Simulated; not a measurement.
# What PBE and PBE0 cost for MoN4H6

MoN4H6 has 11 atoms, and is taken here as neutral and with spin multiplicity 3, which need not be its ground state. A run at the PBE0-D4/def2-TZVP level (200 basis functions) needed 15 s, on 4 threads of an Arm Neoverse V2. Every run below took under a minute.

Neighbour distances: Mo–N 1.74 to 1.95 Å, N–H 1.02 Å. Single points, run with an electronic-structure code. Settings: def2-TZVP (200 functions); unrestricted; no search from other starts; core potential. Hardware for each run: 4 threads of an Arm Neoverse V2.

| Method | Energy (hartree) | Wall time | Notes |
| --- | --- | --- | --- |
| PBE-D4 | −290.67395 | 5.5 s | started from an earlier run |
| r²SCAN-D4 | −290.80421 | 9.0 s | started from an earlier run |
| PBE0-D4 | −290.60749 | 15 s |  |

No ratio to PBE-D4 is drawn for r²SCAN-D4 or PBE0-D4, because of different settings or a start from an earlier run.

The PBE0-D4 run was launched with `dft run in.yaml --threads 4 --pin off --events-out ev --progress --plain --max-ram 3916MiB`.

Each time is the wall time of a single run on a host shared with other jobs, which makes it rough. The program was a development build of December 2026, and later builds may differ in speed. Results belong to these settings; their convergence is not shown here.
